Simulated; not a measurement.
# How long does CCSD(T) take for C3H11AlO?

C3H11AlO (SMILES C[OH+][AlH-]([CH3])[CH3]) has 16 atoms, and is taken here as neutral and with spin multiplicity 1. A run at the CCSD(T)/def2-TZVPP level (320 basis functions) finished in 19 min, on 4 threads of an Arm Neoverse V1.

Neighbour distances include: Al–O 2.01 Å, Al–C 1.97 to 1.98 Å, C–O 1.43 Å, Al–H 1.61 Å. Single points, run with an electronic-structure code. Each run used 4 threads of an Arm Neoverse V1.

| Method | Basis | Energy (hartree) | Correlation energy (hartree) | HOMO–LUMO gap (eV) | Dipole (D) | Wall time | Notes |
| --- | --- | --- | --- | --- | --- | --- | --- |
| LDA | def2-TZVPP (320 functions) | −435.91935 | – | 4.65 | – | 1.9 s |  |
| BLYP-D4 | def2-TZVPP (320 functions) | −438.62189 | – | 4.57 | – | 3.1 s |  |
| B97M-V | def2-TZVPP (320 functions) | −438.62021 | – | 5.30 | – | 15 s |  |
| r²SCAN-D4 | def2-TZVPP (320 functions) | −438.55386 | – | 5.58 | 4.73 | 7.0 s | also forces |
| HSE06-D4 | def2-TZVPP (320 functions) | −438.33330 | – | 6.11 | – | 4.7 s |  |
| PBE0-D4 | def2-TZVPP (320 functions) | −438.35179 | – | 6.88 | – | 6.0 s |  |
| ωB97X-V | def2-TZVPP (320 functions) | −438.59592 | – | 11.21 | – | 12 s |  |
| B2PLYP | def2-TZVPP (320 functions) | −438.40653 | – | – | – | 8.0 s | 9 frozen orbitals |
| MP2 | def2-QZVPP (628 functions) | −437.84864 | −0.94139 | – | – | 49 s | 9 frozen orbitals |
| RPA@PBE | def2-TZVPP (320 functions) | −438.33861 | −1.50131 | – | – | 8.5 s | 9 frozen orbitals |
| CCSD(T) | def2-TZVPP (320 functions) | −437.86394 | −0.97367 | – | – | 19 min | 9 frozen orbitals |

At the same numerical settings on the same kind of machine, B2PLYP/def2-TZVPP took about 4.2 times as long as LDA/def2-TZVPP, RPA@PBE/def2-TZVPP about 4.5 times and CCSD(T)/def2-TZVPP about 610 times. No ratio to LDA/def2-TZVPP is drawn for r²SCAN-D4/def2-TZVPP or MP2/def2-QZVPP, since the runs differ in settings.

The CCSD(T)/def2-TZVPP run was launched with `dft run in.yaml --threads 4 --pin off --events-out ev --progress --plain --max-ram 11315MiB`.

Each time is the wall time of a single run on a shared host, where other jobs can slow it. The times of the program are those of a development build of December 2026. Unless noted, its times include a search for a lower state from other starts. Results belong to these settings; their convergence is not shown here.
